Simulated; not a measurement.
# Timings for Hf2H6O7: PBE, CCSD(T) and more

Hf2H6O7 has 15 atoms, and is taken here as neutral and with spin multiplicity 1. A run at the CCSD(T)/def2-TZVPP level took 63 s, on one NVIDIA H100 GPU and 2 threads of an AMD EPYC 7R13 (Zen 3). Every run below took under five minutes.

Neighbour distances: Hf–Hf 3.91 Å, Hf–O 1.93 to 1.96 Å, O–H 0.95 Å. Single points, run with an electronic-structure code. Settings: def2-TZVPP; core potential.

| Method | Energy (hartree) | Dipole (D) | Wall time | Hardware | Notes |
| --- | --- | --- | --- | --- | --- |
| LDA | −623.04859 | 0.01 | 1.8 s | 8 threads, Intel Xeon 6975P-C (Granite Rapids) | also forces |
| PBE-D4 | −626.52986 | 0.01 | 2.4 s | 8 threads, Intel Xeon 6975P-C (Granite Rapids) | also forces |
| B97M-V | −626.88137 | 0.01 | 7.4 s | 8 threads, Intel Xeon 6975P-C (Granite Rapids) | also forces |
| r²SCAN-D4 | −626.83359 | 0.01 | 3.7 s | 8 threads, Intel Xeon 6975P-C (Granite Rapids) | also forces |
| B3LYP-D4 | −627.09169 | 0.01 | 4.7 s | 8 threads, Intel Xeon 6975P-C (Granite Rapids) | also forces |
| PBE0-D4 | −626.44816 | 0.01 | 4.8 s | 8 threads, Intel Xeon 6975P-C (Granite Rapids) | also forces |
| ωB97M-V | −626.73167 | 0.01 | 10 s | 8 threads, Intel Xeon 6975P-C (Granite Rapids) | also forces |
| B2PLYP | −626.50774 | – | 6.3 s | 8 threads, Intel Xeon 6975P-C (Granite Rapids) |  |
| MP2 | −625.65120 | – | 4.7 s | 8 threads, Intel Xeon 6975P-C (Granite Rapids) |  |
| CCSD(T) | −625.72888 | – | 63 s | 1 × NVIDIA H100 + 2 threads, AMD EPYC 7R13 (Zen 3) |  |

On like hardware and at like settings, r²SCAN-D4 took about 1.5 times as long as PBE-D4, and ωB97M-V about 4.3 times. No ratio to PBE-D4 is drawn for B2PLYP, MP2 or CCSD(T), since the runs differ in hardware or settings.

The MP2 run was launched with `dft run input.yaml --threads 8 --pin off --max-ram 18432MiB --backend cpu --events-out ev --progress --plain --runs-dir out`.

Each time is the wall time of a single run on a host shared with other jobs, which makes it rough. Other jobs may have used the GPU too. The program was a development build of December 2026, and later builds may differ in speed. Unless noted, its times include a search for a lower state from other starts. Results belong to these settings; their convergence is not shown here.
